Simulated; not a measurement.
# Timings for CH4AlGaGe: PBE0, CCSD(T) and more

CH4AlGaGe has 8 atoms, and is taken here as neutral and with spin multiplicity 1. A run at the CCSD(T)/def2-SVP level (116 basis functions) took 15 s, on 2 threads of an Intel Xeon Platinum 8259CL (Cascade Lake). Every run below took under a minute.

Neighbour distances include: Ga–Al 2.55 Å, Ge–C 1.79 Å, Al–C 1.93 Å, Al–H 1.67 to 1.68 Å. Single points, computed with an electronic-structure code. Hardware for each run: 2 threads of an Intel Xeon Platinum 8259CL (Cascade Lake).
- PBE0 (def2-TZVPD, 224 functions; also forces): 12 s; energy −4284.08937 hartree, HOMO–LUMO gap 4.07 eV, dipole 0.51 D
- MP2 (def2-TZVPP, 225 functions; 24 frozen orbitals): 11 s; energy −4281.39212 hartree, correlation energy −0.70196 hartree
- CCSD(T) (def2-SVP, 116 functions; 24 frozen orbitals): 15 s; energy −4280.72172 hartree, correlation energy −0.67488 hartree

No ratio to PBE0/def2-TZVPD is drawn for MP2/def2-TZVPP or CCSD(T)/def2-SVP, since the runs differ in settings.

The CCSD(T)/def2-SVP run was launched with `dft run input.yaml --threads 2 --pin off --max-ram 4350MiB --events-out events.jsonl --progress --plain --runs-dir runs`.

Each time is the wall time of a single run on a shared host, where other jobs can slow it. The times of the program are those of a development build of December 2026. Unless noted, its times include a search for a lower state from other starts. The results hold for the settings shown, and need not be converged.
